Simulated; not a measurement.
# Timings for C5H7FN2: r²SCAN, CCSD(T) and more

C5H7FN2 (SMILES CCn1cnc(F)c1) has 15 atoms, and is taken here as neutral and with spin multiplicity 1. A run at the CCSD(T)/def2-SVP level (147 basis functions) took 33 s, on 4 threads of an Arm Neoverse V2.

Neighbour distances: C–F 1.33 Å, C–N 1.33 to 1.46 Å, C–C 1.39 to 1.53 Å, C–H 1.09 to 1.11 Å. Single points, run with an electronic-structure code. Hardware for each run: 4 threads of an Arm Neoverse V2.
- MP2 (def2-TZVPP, 346 functions; 8 frozen orbitals): 8.1 s; energy −403.35464 hartree, correlation energy −1.46909 hartree
- CCSD(T) (def2-SVP, 147 functions; 8 frozen orbitals): 33 s; energy −402.70165 hartree, correlation energy −1.27526 hartree

No ratio is drawn from the two times, since the runs differ in settings.

Another geometry was used too. Neighbour distances: C–F 1.33 Å, C–N 1.31 to 1.44 Å, C–C 1.37 to 1.53 Å, C–H 1.07 to 1.09 Å. Single point, run with an electronic-structure code. Settings: def2-SVP (147 functions); no search from other starts. r²SCAN-D4 took 1.6 s on 4 threads of an Arm Neoverse V2. Result: energy −403.56569 hartree.

The CCSD(T)/def2-SVP run was launched with `dft run input.yaml --threads 4 --pin off --max-ram 7830MiB --events-out events.jsonl --progress --plain --runs-dir runs`.

Each time is the wall time of a single run on a host shared with other jobs, which makes it rough. The times of the program are those of a development build of December 2026. Unless noted, its times include a search for a lower state from other starts. Results belong to these settings; their convergence is not shown here.
